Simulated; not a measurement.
# CH4ClFMoO3 at 2 levels of theory: results, times and hardware

CH4ClFMoO3 has 11 atoms, and is taken here as neutral and with spin multiplicity 1. A run at the r²SCAN-D4/def2-SVP level (139 basis functions) needed 5.1 s, on 2 threads of an Arm Neoverse V1. Every run below took under ten seconds.

Neighbour distances include: Mo–Cl 2.16 Å, Mo–F 1.79 Å, Mo–O 1.79 Å, C–O 1.19 to 1.33 Å. Single points, computed with an electronic-structure code. Each run used 2 threads of an Arm Neoverse V1.

| Method | Basis | Energy (hartree) | HOMO–LUMO gap (eV) | Wall time | Notes |
| --- | --- | --- | --- | --- | --- |
| r²SCAN-D4 | def2-SVP (139 functions) | −893.81784 | 2.55 | 5.1 s | no search from other starts; core potential |
| HF | STO-3G (65 functions) | −4749.78317 | – | 0.89 s |  |

No cost ratio is given, since the runs differ in settings.

The r²SCAN-D4/def2-SVP run was launched with `dft run input.yaml --threads 2 --pin off --max-ram 6090MiB --events-out events.jsonl --progress --plain --runs-dir runs`.

Each time is the wall time of a single run on a shared host, where other jobs can slow it. The program was a development build of December 2026, and later builds may differ in speed. Unless noted, its times include a search for a lower state from other starts. Results belong to these settings; their convergence is not shown here.
